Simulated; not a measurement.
What LDA and CCSD(T) cost for C4H9FO

C4H9FO (SMILES CCOC(C)F) has 15 atoms, and is taken here as neutral and with spin multiplicity 1. A run at the CCSD(T)/def2-TZVPP level (312 basis functions) needed 30 min, on 4 threads of an Arm Neoverse V1.

Neighbour distances: C–F 1.39 Å, C–O 1.37 to 1.42 Å, C–C 1.50 to 1.51 Å, C–H 1.09 to 1.10 Å. Single points, run with an electronic-structure code. Each one ran with 4 threads of an Arm Neoverse V1.

Method     Basis                       Energy (hartree)  Correlation energy (hartree)  HOMO–LUMO gap (eV)  Dipole (D)  Wall time  Notes
LDA        def2-TZVPP (312 functions)  −330.38587        –                             7.17                –           2.9 s
revPBE-D4  def2-TZVPP (312 functions)  −332.96973        –                             7.18                –           4.0 s
B97M-V     def2-TZVPP (312 functions)  −332.99388        –                             7.84                –           15 s
r²SCAN-D4  def2-TZVPP (312 functions)  −332.87467        –                             8.31                1.54        8.0 s      also forces
HSE06-D4   def2-TZVPP (312 functions)  −332.66916        –                             8.80                –           9.5 s
PBE0-D4    def2-TZVPP (312 functions)  −332.68702        –                             9.58                –           4.8 s
ωB97X-V    def2-TZVPP (312 functions)  −332.94871        –                             13.93               –           15 s
B2PLYP     def2-TZVPP (312 functions)  −332.79585        –                             –                   –           10 s       6 frozen orbitals
MP2        def2-QZVPP (612 functions)  −332.43585        −1.26719                      –                   –           53 s       6 frozen orbitals
RPA@PBE    def2-TZVPP (312 functions)  −332.98868        −1.90193                      –                   –           11 s       6 frozen orbitals
CCSD(T)    def2-TZVPP (312 functions)  −332.42399        −1.27060                      –                   –           30 min     6 frozen orbitals

On like hardware and at like settings, B2PLYP/def2-TZVPP took about 3.4 times as long as LDA/def2-TZVPP, RPA@PBE/def2-TZVPP about 3.8 times and CCSD(T)/def2-TZVPP about 620 times. No ratio to LDA/def2-TZVPP is drawn for r²SCAN-D4/def2-TZVPP or MP2/def2-QZVPP, since the runs differ in settings.

The CCSD(T)/def2-TZVPP run was launched with:
    dft run in.yaml --threads 4 --pin off --events-out ev --progress --plain --max-ram 11315MiB

Times are wall-clock times, each measured once on a host shared with other jobs, which makes it rough. The times of the program are those of a development build of December 2026. Unless noted, its times include a search for a lower state from other starts. Results belong to these settings; their convergence is not shown here.
